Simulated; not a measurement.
# BSiH3OCl at 6 levels of theory: results, times and hardware

BSiH3OCl has 7 atoms, and is taken here with a charge of −1 and with spin multiplicity 1. A run at the CCSD(T)/def2-TZVPPD level (227 basis functions) finished in 73 s, on 2 threads of an Intel Xeon Platinum 8223CL. Every run below took under five minutes.

Neighbour distances include: Si–Cl 2.22 Å, B–Si 2.00 Å, B–O 1.39 Å, Si–H 1.53 Å. Single points, computed with an electronic-structure code. Settings: def2-TZVPPD (227 functions). Each run used 2 threads of an Intel Xeon Platinum 8223CL.

| Method | Energy (hartree) | Correlation energy (hartree) | HOMO–LUMO gap (eV) | Wall time | Notes |
| --- | --- | --- | --- | --- | --- |
| PBE-D4 | −851.28276 | – | – | 2.6 s |  |
| r²SCAN-D4 | −851.62333 | – | – | 4.4 s |  |
| B3LYP-D4 | −851.79012 | – | – | 3.8 s |  |
| PBE0-D4 | −851.34895 | – | 3.29 | 3.3 s |  |
| ωB97M-V | −851.65401 | – | – | 10 s |  |
| CCSD(T) | −850.60261 | −0.73778 | – | 73 s | 12 frozen orbitals |

With matching settings and hardware, r²SCAN-D4 took about 1.7 times as long as PBE-D4, ωB97M-V about 3.9 times and CCSD(T) about 29 times.

The CCSD(T) run was launched with `dft run in.yaml --threads 2 --pin off --events-out ev --progress --plain --max-ram 4352MiB`.

Times are wall-clock times, each measured once on a host shared with other jobs, which makes it rough. The program was a development build of December 2026, and later builds may differ in speed. Unless noted, its times include a search for a lower state from other starts. Results belong to these settings; their convergence is not shown here.
